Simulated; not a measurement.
# C7H17Al: results and run times by method

C7H17Al has 25 atoms, and is taken here as neutral and with spin multiplicity 1. A run at the RPA@PBE/def2-TZVP level (356 basis functions) needed 14 s, on 4 threads of an Arm Neoverse V2, building on an earlier run. Every run below took under a minute.

Neighbour distances: Al–C 1.97 to 1.98 Å, C–C 1.52 to 1.54 Å, C–H 1.10 to 1.11 Å. Single points, run with an electronic-structure code. Settings: def2-TZVP (356 functions); no search from other starts; started from an earlier run. Each one ran with 4 threads of an Arm Neoverse V2.

| Method | Energy (hartree) | Correlation energy (hartree) | HOMO–LUMO gap (eV) | Dipole (D) | Wall time | Notes |
| --- | --- | --- | --- | --- | --- | --- |
| PBE-D4 | −518.99178 | – | 4.24 | 0.07 | 5.5 s | also forces |
| r²SCAN-D4 | −519.31413 | – | 4.76 | – | 8.0 s |  |
| PBE0-D4 | −519.07021 | – | 6.25 | – | 8.5 s |  |
| r²SCAN0-D4 | −519.29175 | – | 6.55 | – | 12 s |  |
| B2PLYP | −519.10973 | – | – | – | 13 s | 12 frozen orbitals |
| MP2 | −518.26598 | −1.27337 | – | – | 8.0 s | 12 frozen orbitals |
| RPA@PBE | −519.08797 | −2.17085 | – | – | 14 s | 12 frozen orbitals |

No ratio to PBE-D4 is drawn for the higher levels, since the runs differ in settings.

The RPA@PBE run was launched with `dft run in.yaml --threads 4 --pin off --events-out ev --progress --plain --max-ram 4787MiB`.

Each time is the wall time of a single run on a shared host, where other jobs can slow it. The program was a development build of December 2026, and later builds may differ in speed. The results hold for the settings shown, and need not be converged.
